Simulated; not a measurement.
# CH7Ga: results and run times by method

CH7Ga has 9 atoms, and is taken here as neutral and with spin multiplicity 1. A geometry optimisation at the r²SCANh/def2-SVP level (81 basis functions) needed 14 s, on 2 threads of an Arm Neoverse V2. Every run below took under a minute.

Neighbour distances at the start: Ga–H 1.54 to 1.56 Å, C–H 1.09 to 1.10 Å. No bond of normal length joins GaH3 and CH4, which come within 1.93 Å. Geometry optimisation, run with an electronic-structure code. Settings: def2-SVP (81 functions). r²SCANh took 14 s on 2 threads of an Arm Neoverse V2. Result: energy −1966.80451 hartree, dipole 1.09 D.

Neighbour distances at the start: Ga–H 1.57 to 1.58 Å, C–H 1.10 to 1.11 Å. No bond of normal length joins GaH3 and CH4, which come within 1.87 Å. Geometry optimisation, computed with an electronic-structure code. Settings: def2-mTZVP (76 functions). PBE-D4 took 16 s on 1 thread of an Arm Neoverse V2. Result: energy −1966.77626 hartree, dipole 0.89 D.

The r²SCANh/def2-SVP run was launched with `dft run input.yaml --threads 2 --pin off --max-ram 3072MiB --backend cpu --events-out ev --progress --plain --runs-dir out`.

Times are wall-clock times, each measured once on a host shared with other jobs, which makes it rough. The program was a development build of December 2026, and later builds may differ in speed. Unless noted, its times include a search for a lower state from other starts. The results hold for the settings shown, and need not be converged.
